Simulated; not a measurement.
# AlB2H5S at 6 levels of theory: results, times and hardware

AlB2H5S (SMILES BS[BH][AlH2]) has 9 atoms, and is taken here as neutral and with spin multiplicity 1. A run at the CCSD(T)/def2-TZVPP level (216 basis functions) needed 63 s, on 2 threads of an Arm Neoverse V1. Every run below took under five minutes.

Neighbour distances: B–S 1.78 to 1.82 Å, Al–B 2.12 Å, Al–H 1.59 Å, B–H 1.19 to 1.22 Å. Single points, run with an electronic-structure code. Settings: def2-TZVPP (216 functions). Hardware for each run: 2 threads of an Arm Neoverse V1.

| Method | Energy (hartree) | Correlation energy (hartree) | HOMO–LUMO gap (eV) | Wall time | Notes |
| --- | --- | --- | --- | --- | --- |
| PBE-D4 | −692.94611 | – | – | 2.9 s |  |
| r²SCAN-D4 | −693.25330 | – | – | 6.5 s |  |
| B3LYP-D4 | −693.41333 | – | – | 3.5 s |  |
| PBE0-D4 | −693.01992 | – | 4.59 | 3.9 s |  |
| ωB97M-V | −693.26811 | – | – | 12 s |  |
| CCSD(T) | −692.29207 | −0.53599 | – | 63 s | 12 frozen orbitals |

On like hardware and at like settings, r²SCAN-D4 took about 2.2 times as long as PBE-D4, ωB97M-V about 4.1 times and CCSD(T) about 21 times.

The CCSD(T) run was launched with `dft run in.yaml --threads 2 --pin off --events-out ev --progress --plain --max-ram 4352MiB`.

Each time is the wall time of a single run on a shared host, where other jobs can slow it. The program was a development build of December 2026, and later builds may differ in speed. Unless noted, its times include a search for a lower state from other starts. The results hold for the settings shown, and need not be converged.
